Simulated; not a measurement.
# PbF2: results and run times by method

PbF2 has 3 atoms, and is taken here as neutral and with spin multiplicity 1. A run at the CCSD(T)/def2-TZVPP level (112 basis functions) needed 3.9 s, on 4 threads of an Arm Neoverse V1, building on an earlier run. Every run below took under ten seconds.

Neighbour distances: Pb–F 2.04 Å. Single points, run with an electronic-structure code. Settings: no search from other starts; core potential; started from an earlier run. Each run used 4 threads of an Arm Neoverse V1.

| Method | Basis | Energy (hartree) | Correlation energy (hartree) | HOMO–LUMO gap (eV) | Dipole (D) | Wall time | Notes |
| --- | --- | --- | --- | --- | --- | --- | --- |
| LDA | def2-TZVP (112 functions) | −391.20697 | – | 4.14 | – | 0.40 s |  |
| PBE-D4 | def2-TZVP (112 functions) | −392.58275 | – | 4.13 | – | 0.65 s |  |
| r²SCAN-D4 | def2-TZVP (112 functions) | −392.74124 | – | 4.65 | 4.72 | 1.5 s | also forces |
| CAM-B3LYP-D4 | def2-TZVP (112 functions) | −392.65836 | – | 8.44 | – | 0.95 s |  |
| ωB97M-V | def2-TZVP (112 functions) | −392.60778 | – | 10.16 | – | 2.7 s |  |
| ωB97X-V | def2-TZVP (112 functions) | −392.63006 | – | 10.38 | – | 2.1 s |  |
| MP2 | def2-TZVP (112 functions) | −391.76958 | −0.90215 | – | – | 0.80 s | 6 frozen orbitals |
| RPA@PBE | def2-TZVP (112 functions) | −392.05368 | −1.24455 | – | – | 1.4 s | 6 frozen orbitals |
| CCSD(T) | def2-TZVPP (112 functions) | −391.76101 | −0.89358 | – | – | 3.9 s | 6 frozen orbitals |

No ratio to PBE-D4/def2-TZVP is drawn for the higher levels, because of different settings or a start from an earlier run.

The CCSD(T)/def2-TZVPP run was launched with `dft run in.yaml --threads 4 --pin off --events-out ev --progress --plain --max-ram 3916MiB`.

Each time is the wall time of a single run on a shared host, where other jobs can slow it. The program was a development build of December 2026, and later builds may differ in speed. Results belong to these settings; their convergence is not shown here.
